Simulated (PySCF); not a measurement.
# How long does MP2 take for C2H7FPSi?

C2H7FPSi (SMILES C=C(F)[SiH2][PH3+]) has 12 atoms, and is taken here with a charge of +1 and with spin multiplicity 1. A run at the MP2/cc-pVDZ level (113 basis functions) needed 42 s in PySCF, on 1 thread of an Intel Xeon at 2.7 GHz. Every run below took under five minutes.

Neighbour distances include: Si–P 2.34 Å, Si–C 1.90 Å, C–F 1.38 Å, C–C 1.32 Å. Single points with forces, run with PySCF 2.14.0. Hardware for each run: 1 thread of an Intel Xeon at 2.7 GHz.

| Method | Basis | Energy (hartree) | Correlation energy (hartree) | HOMO–LUMO gap (eV) | Wall time | Notes |
| --- | --- | --- | --- | --- | --- | --- |
| HF | def2-SVP (113 functions) | −808.29961 | – | 12.74 | 25 s |  |
| B3LYP | pcseg-1 (113 functions) | −810.78563 | – | 5.98 | 68 s |  |
| PBE0 | def2-SVP (113 functions) | −810.02040 | – | 6.49 | 56 s |  |
| MP2 | cc-pVDZ (113 functions) | −809.30788 | −0.66386 | – | 42 s | 13 frozen orbitals |

On like hardware and at like settings, PBE0/def2-SVP took about 2.2 times as long as HF/def2-SVP. No ratio to HF/def2-SVP is drawn for B3LYP/pcseg-1 or MP2/cc-pVDZ, since the runs differ in settings.

The MP2/cc-pVDZ run was launched with `OMP_NUM_THREADS=1 python input.py`.

Each time is the wall time of a single run on a shared host, where other jobs can slow it. Results belong to these settings; their convergence is not shown here.
